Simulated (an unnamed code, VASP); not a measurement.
# What PBE and r²SCAN cost for Ge3As

The system is a crystal of composition Ge3As. A run at the r²SCAN level (4 atoms, 8×8×8 k mesh) needed 3.1 min in VASP, with 1 MPI rank on an AMD EPYC 7R13 (Zen 3).

Starting cell: 4 atoms, space group Pm-3m, edges of 4.167 Å, angles of 90°, 18.09 Å³ per atom. Relaxation of cell and atoms, computed with the unnamed code. Settings: plane waves to 420 eV with PAW; a 4×4×4 k mesh; no spin polarisation; PBE. Result: relaxed volume 19.38 Å³/atom, no gap.

Another cell: 4 atoms, space group Pm-3m, edges of 4.130 Å, angles of 90°, 17.61 Å³ per atom. Single point, run with VASP 6.6.1. Settings: plane waves to 550 eV with PAW (As, Ge_d); an 8×8×8 k mesh; no spin polarisation. r²SCAN took 3.1 min with 1 MPI rank on an AMD EPYC 7R13 (Zen 3). Result: no gap, pressure 7.2 GPa.

The time of r²SCAN includes a first step with PBE, which took 38 s. A busy host probably lengthened the run of r²SCAN.

Each step of the r²SCAN run was launched with `mpirun -np 1 vasp_std > vasp.out`.

Times are wall-clock times, each measured once on a host shared with other jobs, which makes it rough. The unnamed code was a development build of December 2026. Results belong to these settings; their convergence is not shown here.
